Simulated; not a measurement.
# Cs4: results and run times by method

Cs4 has 4 atoms, and is taken here with a charge of +1 and with spin multiplicity 2. A run at the CCSD(T)/def2-TZVPP level (144 basis functions) took 2.9 min, on 4 threads of an Arm Neoverse V1, building on an earlier run.

Neighbour distances: Cs–Cs 4.94 to 5.43 Å. Single points, computed with an electronic-structure code. Settings: unrestricted; no search from other starts; core potential. Hardware for each run: 4 threads of an Arm Neoverse V1.

| Method | Basis | Energy (hartree) | Correlation energy (hartree) | Wall time | Notes |
| --- | --- | --- | --- | --- | --- |
| BLYP | def2-TZVP (116 functions) | −80.35124 | – | 5.5 s | started from an earlier run |
| PBE | def2-TZVP (116 functions) | −80.51674 | – | 4.2 s | started from an earlier run |
| r²SCAN | def2-TZVP (116 functions) | −80.51923 | – | 26 s | started from an earlier run |
| B3LYP | def2-TZVP (116 functions) | −80.51358 | – | 7.0 s | started from an earlier run |
| PBE0 | def2-SVP (96 functions) | −80.48513 | – | 4.6 s |  |
| PBE-QIDH | def2-TZVP (116 functions) | −80.23894 | – | 11 s | no frozen orbitals; started from an earlier run |
| MP2 | def2-TZVP (116 functions) | −79.75189 | −0.42548 | 2.8 s | no frozen orbitals; started from an earlier run |
| RPA@PBE | def2-TZVP (116 functions) | −79.98219 | −0.67295 | 6.5 s | no frozen orbitals; started from an earlier run |
| CCSD(T) | def2-TZVPP (144 functions) | −79.97324 | −0.64680 | 2.9 min | no frozen orbitals; started from an earlier run |

No ratio to PBE/def2-TZVP is drawn for the higher levels, because of different settings or a start from an earlier run. ⟨S²⟩ of the unrestricted determinant reaches 1.17, against 0.75 for a pure spin state.

The CCSD(T)/def2-TZVPP run was launched with `dft run in.yaml --threads 4 --pin off --events-out ev --progress --plain --max-ram 3916MiB`.

Each time is the wall time of a single run on a shared host, where other jobs can slow it. The times of the program are those of a development build of December 2026. The results hold for the settings shown, and need not be converged.
